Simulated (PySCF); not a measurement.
DyH2S: results and run times by method

DyH2S has 4 atoms, and is taken here with a charge of +3 and with spin multiplicity 1. A run at the PBE0 level (61 basis functions) finished in 1.5 s in PySCF, on 2 threads of an Arm Neoverse V1, building on an earlier run. Every run below took under ten seconds.

Neighbour distances: Dy–S 2.76 Å, S–H 1.39 Å. Single points with forces, run with PySCF 2.14.0. Settings: Dy lcecp-1-SVP with ECP55, S def2-SVP, H def2-SVP (61 functions); density fitting; 9 f electrons in the core, outside the multiplicity; started from an earlier run. Hardware for each run: 2 threads of an Arm Neoverse V1.

Method  Energy (hartree)  HOMO–LUMO gap (eV)  Wall time
BLYP    −434.95471        2.09                1.8 s
M06-L   −435.01035        2.83                2.4 s
HF      −433.96343        9.92                0.80 s
PBE0    −434.83694        4.18                1.5 s

No ratio to BLYP is drawn for M06-L or PBE0, because of a start from an earlier run.

The PBE0 run was launched with:
    OMP_NUM_THREADS=2 python run.py

Each time is the wall time of a single run on a host shared with other jobs, which makes it rough. The results hold for the settings shown, and need not be converged.
